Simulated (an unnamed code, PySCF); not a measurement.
# Timings for C6H4F2: BLYP, CCSD(T) and more

C6H4F2 (SMILES Fc1cccc(F)c1) has 12 atoms, and is taken here as neutral and with spin multiplicity 1. A run at the CCSD(T)/def2-TZVPP level (304 basis functions) finished in 5.5 s in the unnamed code, on one NVIDIA H100 GPU and 2 threads of an AMD EPYC 7R13 (Zen 3).

Neighbour distances: C–F 1.34 Å, C–C 1.38 to 1.39 Å, C–H 1.08 Å. Single points, computed with the unnamed code. Hardware for each run: one NVIDIA H100 GPU and 2 threads of an AMD EPYC 7R13 (Zen 3).

| Method | Basis | Energy (hartree) | Correlation energy (hartree) | HOMO–LUMO gap (eV) | Dipole (D) | Wall time | Notes |
| --- | --- | --- | --- | --- | --- | --- | --- |
| BLYP-D4 | def2-TZVPP (304 functions) | −430.81798 | – | 4.72 | – | 2.3 s |  |
| revPBE-D4 | def2-TZVPP (304 functions) | −430.80536 | – | 4.75 | – | 2.5 s |  |
| B97M-V | def2-TZVPP (304 functions) | −430.84302 | – | 5.17 | – | 2.7 s |  |
| r²SCAN-D4 | def2-TZVPP (304 functions) | −430.68793 | – | 5.10 | 1.34 | 2.8 s | also forces |
| CAM-B3LYP-D4 | def2-TZVPP (304 functions) | −430.73528 | – | 9.03 | – | 3.8 s |  |
| HSE06-D4 | def2-TZVPP (304 functions) | −430.42118 | – | 5.94 | – | 4.0 s |  |
| PBE0-D4 | def2-TZVPP (304 functions) | −430.44247 | – | 6.71 | – | 2.1 s |  |
| B2PLYP | def2-TZVPP (304 functions) | −430.58978 | – | – | – | 2.9 s | 8 frozen orbitals |
| MP2 | def2-QZVPP (576 functions) | −430.12552 | −1.52953 | – | – | 3.5 s | 8 frozen orbitals |
| RPA@PBE | def2-TZVPP (304 functions) | −430.68629 | −2.18745 | – | – | 2.9 s | 8 frozen orbitals |
| CCSD(T) | def2-TZVPP (304 functions) | −430.08279 | −1.50463 | – | – | 5.5 s | 8 frozen orbitals |

No ratio to BLYP-D4/def2-TZVPP is drawn for the higher levels, because of different settings or a GPU on a shared host.

Neighbour distances: C–F 1.34 Å, C–C 1.38 to 1.39 Å, C–H 1.08 Å. NMR calculations, run with PySCF 2.14.0 (with in-house routines). Settings: pcSseg-2 (344 functions); density fitting. Each run used 2 threads of an Intel Xeon Platinum 8259CL (Cascade Lake).

| Method | Mean C shielding (ppm) | Mean H shielding (ppm) | HOMO–LUMO gap (eV) |
| --- | --- | --- | --- |
| KT3 | 53.5 | 24.71 | 4.80 |
| B97-2 | 47.4 | 24.50 | 6.42 |

The CCSD(T)/def2-TZVPP run was launched with `dft run in.yaml --threads 2 --pin off --events-out ev --progress --plain --max-ram 22528MiB --backend cuda --devices 0, --max-vram 18GiB`.

Each time is the wall time of a single run on a host shared with other jobs, which makes it rough. Other jobs may have used the GPU too. The times of the unnamed code are those of a development build of December 2026. Unless noted, its times include a search for a lower state from other starts. Results belong to these settings; their convergence is not shown here.
